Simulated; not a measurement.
# How long does PBE0 take for C23H18N6?

C23H18N6 (SMILES CN(C)c1ccc(-c2ccc(-c3ccc(-c4ccc(C#N)nc4)nc3)nc2)nc1) has 47 atoms, and is taken here as neutral and with spin multiplicity 1. A run at the PBE0-D4/def2-TZVP level (1007 basis functions) needed 8.5 s, on one NVIDIA H100 GPU and 2 threads of an AMD EPYC 7R13 (Zen 3), building on an earlier run. Every run below took under a minute.

Neighbour distances: C–N 1.17 to 1.45 Å, C–C 1.39 to 1.48 Å, C–H 1.10 to 1.11 Å. Single points, run with an electronic-structure code. Settings: def2-TZVP (1007 functions); no search from other starts; density fitting; started from an earlier run. Hardware for each run: one NVIDIA H100 GPU and 2 threads of an AMD EPYC 7R13 (Zen 3).
- PBE-D4 (also forces): 11 s; energy −1214.78129 hartree, HOMO–LUMO gap 1.90 eV, dipole 15.58 D
- r²SCAN-D4 (also forces): 13 s; energy −1215.54889 hartree, HOMO–LUMO gap 2.06 eV, dipole 15.54 D
- PBE0-D4: 8.5 s; energy −1214.83056 hartree, HOMO–LUMO gap 3.33 eV

No ratio to PBE-D4 is drawn for r²SCAN-D4 or PBE0-D4, because of different settings or a start from an earlier run.

The PBE0-D4 run was launched with `dft run in.yaml --threads 2 --pin off --events-out ev --progress --plain --max-ram 32768MiB --backend cuda --devices 0, --max-vram 18GiB`.

Each time is the wall time of a single run on a host shared with other jobs, which makes it rough. Other jobs may have used the GPU too. The program was a development build of December 2026, and later builds may differ in speed. Results belong to these settings; their convergence is not shown here.
